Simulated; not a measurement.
# Timings for C4H2ClF3: HF and r²SCAN

C4H2ClF3 (SMILES C#CC(F)(Cl)C(F)F) has 10 atoms, and is taken here as neutral and with spin multiplicity 1. A run at the r²SCAN-D4/def2-SVP level (126 basis functions) finished in 2.5 s, on 2 threads of an Intel Xeon Platinum 8488C (Sapphire Rapids). Every run below took under ten seconds.

Neighbour distances: C–Cl 1.80 Å, C–F 1.34 to 1.37 Å, C–C 1.20 to 1.55 Å, C–H 1.05 to 1.10 Å. Single points, computed with an electronic-structure code. Each run used 2 threads of an Intel Xeon Platinum 8488C (Sapphire Rapids).
- r²SCAN-D4 (def2-SVP, 126 functions; no search from other starts): 2.5 s; energy −912.53003 hartree
- HF (STO-3G, 46 functions): 0.48 s; energy −899.36907 hartree

No cost ratio is given, since the runs differ in settings.

The r²SCAN-D4/def2-SVP run was launched with `dft run input.yaml --threads 2 --pin off --max-ram 4350MiB --events-out events.jsonl --progress --plain --runs-dir runs`.

Each time is the wall time of a single run on a host shared with other jobs, which makes it rough. The times of the program are those of a development build of December 2026. Unless noted, its times include a search for a lower state from other starts. The results hold for the settings shown, and need not be converged.
